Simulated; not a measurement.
# Timings for C6W: PBE, B3LYP and more

C6W has 7 atoms, and is taken here as neutral and with spin multiplicity 5, which need not be its ground state. A run at the B3LYP-D4/def2-TZVP level (226 basis functions) needed 7.5 s, on 4 threads of an Arm Neoverse V2, building on an earlier run.

Neighbour distances: W–C 1.97 to 2.76 Å, C–C 1.27 to 1.36 Å. Single points, run with an electronic-structure code. Settings: def2-TZVP (226 functions); unrestricted; no search from other starts; core potential; started from an earlier run. Each run used 4 threads of an Arm Neoverse V2.

| Method | Energy (hartree) | Wall time |
| --- | --- | --- |
| PBE-D4 | −295.23440 | 4.0 s |
| r²SCAN-D4 | −295.37363 | 9.5 s |
| HF | −293.36875 | 8.5 s |
| B3LYP-D4 | −295.48732 | 7.5 s |
| PBE0-D4 | −295.16782 | 7.0 s |

No ratio to PBE-D4 is drawn for r²SCAN-D4, B3LYP-D4 or PBE0-D4, because of a start from an earlier run. ⟨S²⟩ of the unrestricted determinant reaches 7.74, against 6.00 for a pure spin state.

The B3LYP-D4 run was launched with `dft run in.yaml --threads 4 --pin off --events-out ev --progress --plain --max-ram 4787MiB`.

Times are wall-clock times, each measured once on a shared host, where other jobs can slow it. The times of the program are those of a development build of December 2026. Results belong to these settings; their convergence is not shown here.
